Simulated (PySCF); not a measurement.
# Timings for C7H7NO2: PBE and PBE0

C7H7NO2 (SMILES CC(=O)Oc1cccnc1) has 17 atoms, and is taken here as neutral and with spin multiplicity 1. An NMR calculation at the PBE0/pcSseg-1 level (205 basis functions) needed 33 s in PySCF, on 1 thread of an Intel Xeon at 2.6 GHz. Every run below took under a minute.

Neighbour distances: C–O 1.20 to 1.37 Å, C–N 1.33 Å, C–C 1.39 to 1.50 Å, C–H 1.09 to 1.10 Å. NMR calculations, run with PySCF 2.14.0 (with in-house routines). Settings: pcSseg-1 (205 functions); density fitting. Each run used 1 thread of an Intel Xeon at 2.6 GHz.
- PBE: 48 s; mean C shielding 52.6 ppm, mean H shielding 25.75 ppm, HOMO–LUMO gap 4.02 eV
- PBE0 (continuum solvent, chloroform; also field gradients): 33 s; mean C shielding 53.5 ppm, mean H shielding 25.55 ppm, HOMO–LUMO gap 6.53 eV

No cost ratio is given, since the runs differ in settings.

Times are wall-clock times, each measured once on a host shared with other jobs, which makes it rough. The results hold for the settings shown, and need not be converged.
